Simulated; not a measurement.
# GeSi2H3Cl at 2 levels of theory: results, times and hardware

GeSi2H3Cl (SMILES [SiH2]=[SiH][Ge][Cl]) has 7 atoms, and is taken here as neutral and with spin multiplicity 1. A run at the r²SCAN-D4/def2-SVP level (101 basis functions) needed 1.7 s, on 1 thread of an Intel Xeon 6975P-C (Granite Rapids). Every run below took under ten seconds.

Neighbour distances: Ge–Cl 2.20 Å, Ge–Si 2.36 Å, Si–Si 2.22 Å, Si–H 1.47 to 1.49 Å. Single points, computed with an electronic-structure code. Each run used 1 thread of an Intel Xeon 6975P-C (Granite Rapids).

| Method | Basis | Energy (hartree) | HOMO–LUMO gap (eV) | Wall time | Notes |
| --- | --- | --- | --- | --- | --- |
| r²SCAN-D4 | def2-SVP (101 functions) | −3117.29741 | 1.80 | 1.7 s | no search from other starts |
| HF | STO-3G (48 functions) | −3079.19901 | – | 0.32 s |  |

No ratio is drawn from the two times, since the runs differ in settings.

The r²SCAN-D4/def2-SVP run was launched with `dft run input.yaml --threads 1 --pin off --max-ram 2610MiB --events-out events.jsonl --progress --plain --runs-dir runs`.

Times are wall-clock times, each measured once on a shared host, where other jobs can slow it. The times of the program are those of a development build of December 2026. Unless noted, its times include a search for a lower state from other starts. The results hold for the settings shown, and need not be converged.
